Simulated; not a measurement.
# C12H10Fe: results and run times by method

C12H10Fe has 23 atoms, and is taken here with a charge of +1 and with spin multiplicity 6, which need not be its ground state. A run at the CCSD(T)/def2-SVP level (249 basis functions) took 58 s, on one NVIDIA H100 GPU and 2 threads of an AMD EPYC 7R13 (Zen 3), building on an earlier run. Every run below took under a minute.

Neighbour distances: Fe–C 2.18 to 2.45 Å, C–C 1.23 to 1.46 Å, C–H 1.08 to 1.10 Å. Single points, computed with an electronic-structure code. Settings: unrestricted; no search from other starts. Each run used one NVIDIA H100 GPU and 2 threads of an AMD EPYC 7R13 (Zen 3).

| Method | Basis | Energy (hartree) | Correlation energy (hartree) | Wall time | Notes |
| --- | --- | --- | --- | --- | --- |
| PBE-D4 | def2-TZVP (477 functions) | −1726.05174 | – | 5.5 s | density fitting; started from an earlier run |
| r²SCAN-D4 | def2-TZVP (477 functions) | −1726.58600 | – | 6.5 s | density fitting; started from an earlier run |
| HF | STO-3G (88 functions) | −1703.48009 | – | 2.2 s |  |
| BHLYP-D4 | def2-TZVP (477 functions) | −1726.52280 | – | 9.5 s | density fitting; started from an earlier run |
| PBE0-D4 | def2-TZVP (477 functions) | −1726.08654 | – | 4.2 s | density fitting; started from an earlier run |
| ωB97X-V | def2-TZVP (477 functions) | −1726.55729 | – | 17 s | density fitting; started from an earlier run |
| B2PLYP | def2-TZVP (477 functions) | −1726.21942 | – | 7.5 s | 17 frozen orbitals; density fitting; started from an earlier run |
| MP2 | def2-TZVP (477 functions) | −1724.80820 | −2.31597 | 4.9 s | 17 frozen orbitals; started from an earlier run |
| RPA@PBE | def2-TZVP (477 functions) | −1725.94709 | −3.69216 | 7.0 s | 17 frozen orbitals; started from an earlier run |
| CCSD(T) | def2-SVP (249 functions) | −1723.85945 | −2.03366 | 58 s | 17 frozen orbitals; started from an earlier run |

No ratio to PBE-D4/def2-TZVP is drawn for the higher levels, because of different settings or a start from an earlier run. ⟨S²⟩ of the unrestricted determinant reaches 9.21, against 8.75 for a pure spin state. The T1 diagnostic reaches 0.054, so coupled cluster is less dependable here than usual.

The CCSD(T)/def2-SVP run was launched with `dft run in.yaml --threads 2 --pin off --events-out ev --progress --plain --max-ram 22528MiB --backend cuda --devices 0, --max-vram 18GiB`.

Times are wall-clock times, each measured once on a shared host, where other jobs can slow it. Other jobs may have used the GPU too. The times of the program are those of a development build of December 2026. The results hold for the settings shown, and need not be converged.
